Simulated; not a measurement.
# The cost of calculations on InGa2

InGa2 has 3 atoms, and is taken here with a charge of −1 and with spin multiplicity 1. A run at the PBE0-D4/def2-TZVPD level (164 basis functions) needed 3.3 s, on 4 threads of an Arm Neoverse V2, building on an earlier run.

Neighbour distances: In–Ga 2.82 Å, Ga–Ga 2.47 Å. Single points, computed with an electronic-structure code. Settings: def2-TZVPD (164 functions); no search from other starts; core potential; started from an earlier run. Each one ran with 4 threads of an Arm Neoverse V2.
- PBE-D4: 1.6 s; energy −4039.33425 hartree, HOMO–LUMO gap 0.33 eV
- r²SCAN-D4: 3.5 s; energy −4039.94375 hartree, HOMO–LUMO gap 0.45 eV
- PBE0-D4: 3.3 s; energy −4039.39321 hartree, HOMO–LUMO gap 1.52 eV

No ratio to PBE-D4 is drawn for r²SCAN-D4 or PBE0-D4, because of a start from an earlier run. The highest filled level lies above zero in at least one run, where the extra charge is then held only by the finite basis.

The PBE0-D4 run was launched with `dft run in.yaml --threads 4 --pin off --events-out ev --progress --plain --max-ram 3916MiB`.

Each time is the wall time of a single run on a shared host, where other jobs can slow it. The program was a development build of December 2026, and later builds may differ in speed. The results hold for the settings shown, and need not be converged.
